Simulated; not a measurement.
How long does r²SCAN take for UNTe?

The system is a crystal of composition UNTe. A run at the r²SCAN level (6 atoms, 4×4×2 k mesh) needed 6.5 s, on 8 threads of an Arm Neoverse V1. Every run below took under ten seconds.

Cell: 6 atoms, space group P4/nmm, edges of 3.896, 3.896 and 7.575 Å, angles of 90°, 19.16 Å³ per atom. Single points with forces, stress, DOS, populations and fields on a grid, run with an electronic-structure code. Settings: a 4×4×2 k mesh; no spin polarisation. Each run used 8 threads of an Arm Neoverse V1.

Method  Basis        Gap (eV)  Pressure (GPa)  Largest force (eV/Å)  Wall time
PBE     PAW, 420 eV  none      1.1             0.127                 1.8 s
r²SCAN  PAW, 500 eV  none      1.1             0.244                 6.5 s

No cost ratio is given, since the runs differ in settings.

The r²SCAN run was launched with:
    dft run input.yaml --threads 8 --pin off --max-ram 12288MiB --backend cpu --events-out ev --progress --plain --runs-dir out

Each time is the wall time of a single run on a shared host, where other jobs can slow it. The program was a development build of December 2026, and later builds may differ in speed. The results hold for the settings shown, and need not be converged.
